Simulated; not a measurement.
# AlH3O2ClF at 2 levels of theory: results, times and hardware

AlH3O2ClF has 8 atoms, and is taken here as neutral and with spin multiplicity 1. A geometry optimisation at the B3LYP-D4/6-31G* level (89 basis functions) took 70 s, on 2 threads of an Arm Neoverse V1.

Neighbour distances at the start: Al–Cl 2.20 Å, Al–O 1.70 Å, F–H 0.93 Å, O–H 0.96 Å. No bond of normal length joins AlH2O2Cl and HF, which come within 2.57 Å. Geometry optimisation, run with an electronic-structure code. Settings: 6-31G* (89 functions). B3LYP-D4 took 70 s on 2 threads of an Arm Neoverse V1. Result: energy −954.91066 hartree, dipole 1.75 D.

Neighbour distances at the start: Al–Cl 2.10 Å, Al–O 1.71 to 1.76 Å, F–H 0.94 Å, O–H 0.97 to 0.98 Å. No bond of normal length joins AlH2O2Cl and HF, which come within 2.20 Å. Geometry optimisation, run with an electronic-structure code. Settings: 6-31G* (89 functions). PBE-D4 took 33 s on 2 threads of an Arm Neoverse V2. Result: energy −954.32880 hartree, dipole 4.51 D.

The B3LYP-D4 run was launched with `dft run input.yaml --threads 2 --pin off --max-ram 3072MiB --backend cpu --events-out ev --progress --plain --runs-dir out`.

Each time is the wall time of a single run on a host shared with other jobs, which makes it rough. The times of the program are those of a development build of December 2026. Unless noted, its times include a search for a lower state from other starts. Results belong to these settings; their convergence is not shown here.
